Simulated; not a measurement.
# Timings for CH5NOSSi: PBE, CCSD(T) and more

CH5NOSSi (SMILES O=C(S)N[SiH3]) has 10 atoms, and is taken here as neutral and with spin multiplicity 1. A run at the CCSD(T)/def2-TZVPP level (247 basis functions) needed 2.2 min, on 4 threads of an Arm Neoverse V1. Every run below took under five minutes.

Neighbour distances include: C–S 1.79 Å, Si–N 1.76 Å, C–O 1.21 Å, C–N 1.36 Å. Single points, run with an electronic-structure code. Each run used 4 threads of an Arm Neoverse V1.

| Method | Basis | Energy (hartree) | Correlation energy (hartree) | HOMO–LUMO gap (eV) | Dipole (D) | Wall time | Notes |
| --- | --- | --- | --- | --- | --- | --- | --- |
| PBE-D4 | def2-TZVPP (247 functions) | −858.39704 | – | 5.34 | 3.70 | 2.5 s | also forces |
| r²SCAN-D4 | def2-TZVPP (247 functions) | −858.76399 | – | 6.01 | 3.84 | 4.9 s | also forces |
| PBE0-D4 | def2-TZVPP (247 functions) | −858.45782 | – | 7.55 | – | 3.1 s |  |
| ωB97M-V | def2-TZVPP (247 functions) | −858.80006 | – | 11.49 | 3.86 | 11 s | also forces |
| ωB97X-V | def2-TZVPP (247 functions) | −858.74202 | – | 12.00 | – | 7.5 s |  |
| B2PLYP | def2-TZVPP (247 functions) | −858.53080 | – | – | – | 5.5 s | 13 frozen orbitals |
| MP2 | def2-QZVPP (461 functions) | −857.67862 | −0.96270 | – | – | 20 s | 13 frozen orbitals |
| CCSD(T) | def2-TZVPP (247 functions) | −857.66290 | −0.97539 | – | – | 2.2 min | 13 frozen orbitals |

With matching settings and hardware, r²SCAN-D4/def2-TZVPP took about 2.0 times as long as PBE-D4/def2-TZVPP, and ωB97M-V/def2-TZVPP about 4.5 times. No ratio to PBE-D4/def2-TZVPP is drawn for the other higher levels, since the runs differ in settings.

The CCSD(T)/def2-TZVPP run was launched with `dft run in.yaml --threads 4 --pin off --events-out ev --progress --plain --max-ram 10444MiB`.

Each time is the wall time of a single run on a shared host, where other jobs can slow it. The times of the program are those of a development build of December 2026. Unless noted, its times include a search for a lower state from other starts. The results hold for the settings shown, and need not be converged.
